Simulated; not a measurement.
# GeSbH3F: results and run times by method

GeSbH3F (SMILES [F][SbH+]=[GeH2]) has 6 atoms, and is taken here with a charge of +1 and with spin multiplicity 1. A run at the r²SCAN-D4/def2-SVP level (87 basis functions) finished in 5.1 s, on 1 thread of an Intel Xeon at 2.5 GHz (Skylake/Cascade Lake). Every run below took under ten seconds.

Neighbour distances: Ge–Sb 2.71 Å, Sb–F 1.93 Å, Sb–H 1.71 Å, Ge–H 1.59 to 1.60 Å. Single points, computed with an electronic-structure code. Each run used 1 thread of an Intel Xeon at 2.5 GHz (Skylake/Cascade Lake).
- r²SCAN-D4 (def2-SVP, 87 functions; no search from other starts; core potential): 5.1 s; energy −2418.24449 hartree, HOMO–LUMO gap 1.79 eV
- HF (STO-3G, 53 functions): 2.3 s; energy −8402.57448 hartree

No cost ratio is given, since the runs differ in settings.

The r²SCAN-D4/def2-SVP run was launched with `dft run input.yaml --threads 1 --pin off --max-ram 2610MiB --events-out events.jsonl --progress --plain --runs-dir runs`.

Each time is the wall time of a single run on a shared host, where other jobs can slow it. The times of the program are those of a development build of December 2026. Unless noted, its times include a search for a lower state from other starts. Results belong to these settings; their convergence is not shown here.
